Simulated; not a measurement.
What PBE and CCSD(T) cost for C2H8N2OSi

C2H8N2OSi (SMILES C=C[Si](N)(N)O) has 14 atoms, and is taken here as neutral and with spin multiplicity 1. A run at the CCSD(T)/def2-TZVPP level (309 basis functions) took 5.5 s, on one NVIDIA H100 GPU and 2 threads of an AMD EPYC 7R13 (Zen 3). Every run below took under ten seconds.

Neighbour distances include: Si–O 1.65 Å, Si–N 1.71 to 1.72 Å, Si–C 1.86 Å, C–C 1.33 Å. Single points, computed with an electronic-structure code. Each run used one NVIDIA H100 GPU and 2 threads of an AMD EPYC 7R13 (Zen 3).

Method     Basis                       Energy (hartree)  Correlation energy (hartree)  HOMO–LUMO gap (eV)  Dipole (D)  Wall time  Notes
PBE-D4     def2-TZVPP (309 functions)  −555.01886        –                             4.65                1.51        2.5 s      also forces
r²SCAN-D4  def2-TZVPP (309 functions)  −555.31570        –                             5.16                1.53        2.7 s      also forces
PBE0-D4    def2-TZVPP (309 functions)  −555.06473        –                             7.05                –           2.0 s
ωB97M-V    def2-TZVPP (309 functions)  −555.36418        –                             11.46               1.49        3.9 s      also forces
ωB97X-V    def2-TZVPP (309 functions)  −555.35426        –                             11.70               –           3.4 s
B2PLYP     def2-TZVPP (309 functions)  −555.16009        –                             –                   –           2.9 s      10 frozen orbitals
MP2        def2-QZVPP (595 functions)  −554.54737        −1.19170                      –                   –           4.7 s      10 frozen orbitals
CCSD(T)    def2-TZVPP (309 functions)  −554.53010        −1.19677                      –                   –           5.5 s      10 frozen orbitals

No ratio to PBE-D4/def2-TZVPP is drawn for the higher levels, because of different settings or a GPU on a shared host.

The CCSD(T)/def2-TZVPP run was launched with:
    dft run in.yaml --threads 2 --pin off --events-out ev --progress --plain --max-ram 22528MiB --backend cuda --devices 0, --max-vram 18GiB

Each time is the wall time of a single run on a shared host, where other jobs can slow it. Other jobs may have used the GPU too. The program was a development build of December 2026, and later builds may differ in speed. Unless noted, its times include a search for a lower state from other starts. Results belong to these settings; their convergence is not shown here.
